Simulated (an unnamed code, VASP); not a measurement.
# How long does r²SCAN take for Ca3WPb?

The system is a crystal of composition Ca3WPb. A relaxation of cell and atoms at the r²SCAN level (5 atoms, 4×4×4 k mesh) took 22 s in the unnamed code, on 1 thread of an AMD EPYC 9R45 (Zen 5).

Starting cell: 5 atoms, space group Pm-3m, edges of 5.013 Å, angles of 90°, 25.20 Å³ per atom. Relaxation of cell and atoms, computed with the unnamed code. Settings: plane waves to 500 eV with PAW; a 4×4×4 k mesh; no spin polarisation. r²SCAN took 22 s on 1 thread of an AMD EPYC 9R45 (Zen 5). Result: relaxed volume 38.16 Å³/atom, no gap.

Another cell: 5 atoms, space group Pm-3m, edges of 5.969 Å, angles of 90°, 42.52 Å³ per atom. Single point with fields on a grid, run with VASP 6.6.1. Settings: plane waves to 500 eV with PAW (Ca_sv, Pb_d, W_sv); a 4×4×4 k mesh; no spin polarisation; revPBE+U (U = 3 eV on W). Result: no gap, pressure −1.2 GPa.

The r²SCAN run was launched with `dft run input.yaml --threads 1 --pin off --max-ram 2560MiB --backend cpu --events-out ev --progress --plain --runs-dir out`.

Each time is the wall time of a single run on a host shared with other jobs, which makes it rough. The unnamed code was a development build of December 2026, and later builds may differ in speed. The results hold for the settings shown, and need not be converged.
